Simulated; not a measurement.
The cost of calculations on C3H6N2Si

C3H6N2Si (SMILES [SiH3]c1cnc[nH]1) has 12 atoms, and is taken here as neutral and with spin multiplicity 1. A run at the CCSD(T)/def2-SVP level (118 basis functions) took 6.0 s, on 2 threads of an Intel Xeon 6975P-C (Granite Rapids). Every run below took under ten seconds.

Neighbour distances include: Si–C 1.86 Å, C–N 1.32 to 1.39 Å, C–C 1.39 Å, Si–H 1.49 to 1.50 Å. Single points, run with an electronic-structure code. Hardware for each run: 2 threads of an Intel Xeon 6975P-C (Granite Rapids).

Method   Basis                       Energy (hartree)  Correlation energy (hartree)  Wall time  Notes
MP2      def2-TZVPP (281 functions)  −516.01589        −1.00446                      5.4 s      10 frozen orbitals
CCSD(T)  def2-SVP (118 functions)    −515.55151        −0.89576                      6.0 s      10 frozen orbitals

No ratio is drawn from the two times, since the runs differ in settings.

Another geometry was used too. Neighbour distances include: Si–C 1.87 Å, C–N 1.30 to 1.37 Å, C–C 1.38 Å, Si–H 1.46 to 1.47 Å. Single point, computed with an electronic-structure code. Settings: def2-SVP (118 functions); no search from other starts. r²SCAN-D4 took 1.2 s on 2 threads of an Intel Xeon 6975P-C (Granite Rapids). Result: energy −516.50282 hartree, HOMO–LUMO gap 5.34 eV.

The CCSD(T)/def2-SVP run was launched with:
    dft run input.yaml --threads 2 --pin off --max-ram 5220MiB --events-out events.jsonl --progress --plain --runs-dir runs

Times are wall-clock times, each measured once on a shared host, where other jobs can slow it. The times of the program are those of a development build of December 2026. Unless noted, its times include a search for a lower state from other starts. The results hold for the settings shown, and need not be converged.
